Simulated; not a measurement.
# C2H6B2O2: results and run times by method

C2H6B2O2 (SMILES BC1BOCO1) has 12 atoms, and is taken here as neutral and with spin multiplicity 1. A run at the CCSD(T)/def2-TZVPP level (270 basis functions) needed 4.2 min, on 4 threads of an Arm Neoverse V1. Every run below took under five minutes.

Neighbour distances include: C–O 1.39 to 1.43 Å, B–O 1.35 Å, B–C 1.53 to 1.59 Å, C–H 1.09 to 1.11 Å. Single points, computed with an electronic-structure code. Each run used 4 threads of an Arm Neoverse V1.

| Method | Basis | Energy (hartree) | Correlation energy (hartree) | HOMO–LUMO gap (eV) | Dipole (D) | Wall time | Notes |
| --- | --- | --- | --- | --- | --- | --- | --- |
| PBE-D4 | def2-TZVPP (270 functions) | −279.73678 | – | 3.76 | 1.10 | 3.0 s | also forces |
| r²SCAN-D4 | def2-TZVPP (270 functions) | −279.92598 | – | 4.41 | 1.05 | 6.0 s | also forces |
| PBE0-D4 | def2-TZVPP (270 functions) | −279.75975 | – | 6.26 | – | 3.1 s |  |
| ωB97M-V | def2-TZVPP (270 functions) | −279.97629 | – | 10.54 | 1.02 | 13 s | also forces |
| ωB97X-V | def2-TZVPP (270 functions) | −280.00166 | – | 10.86 | – | 8.5 s |  |
| B2PLYP | def2-TZVPP (270 functions) | −279.85991 | – | – | – | 6.5 s | 6 frozen orbitals |
| MP2 | def2-QZVPP (522 functions) | −279.51672 | −1.05951 | – | – | 31 s | 6 frozen orbitals |
| CCSD(T) | def2-TZVPP (270 functions) | −279.51299 | −1.06876 | – | – | 4.2 min | 6 frozen orbitals |

With matching settings and hardware, r²SCAN-D4/def2-TZVPP took about 2.0 times as long as PBE-D4/def2-TZVPP, and ωB97M-V/def2-TZVPP about 4.2 times. No ratio to PBE-D4/def2-TZVPP is drawn for the other higher levels, since the runs differ in settings.

The CCSD(T)/def2-TZVPP run was launched with `dft run in.yaml --threads 4 --pin off --events-out ev --progress --plain --max-ram 10444MiB`.

Each time is the wall time of a single run on a shared host, where other jobs can slow it. The times of the program are those of a development build of December 2026. Unless noted, its times include a search for a lower state from other starts. Results belong to these settings; their convergence is not shown here.
